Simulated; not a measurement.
# C2H5F2InO at 2 levels of theory: results, times and hardware

C2H5F2InO (SMILES OC[CH2][In]([F])[F]) has 11 atoms, and is taken here as neutral and with spin multiplicity 1. A run at the r²SCAN-D4/def2-SVP level (121 basis functions) took 3.3 s, on 2 threads of an Arm Neoverse V2. Every run below took under ten seconds.

Neighbour distances include: In–F 2.00 Å, In–C 2.26 Å, C–O 1.42 Å, C–C 1.50 Å. Single points, run with an electronic-structure code. Each one ran with 2 threads of an Arm Neoverse V2.
- r²SCAN-D4 (def2-SVP, 121 functions; no search from other starts; core potential): 3.3 s; energy −543.93335 hartree, HOMO–LUMO gap 4.69 eV
- HF (STO-3G, 57 functions): 0.60 s; energy −6030.51372 hartree

No ratio is drawn from the two times, since the runs differ in settings.

The r²SCAN-D4/def2-SVP run was launched with `dft run input.yaml --threads 2 --pin off --max-ram 5220MiB --events-out events.jsonl --progress --plain --runs-dir runs`.

Each time is the wall time of a single run on a shared host, where other jobs can slow it. The times of the program are those of a development build of December 2026. Unless noted, its times include a search for a lower state from other starts. Results belong to these settings; their convergence is not shown here.
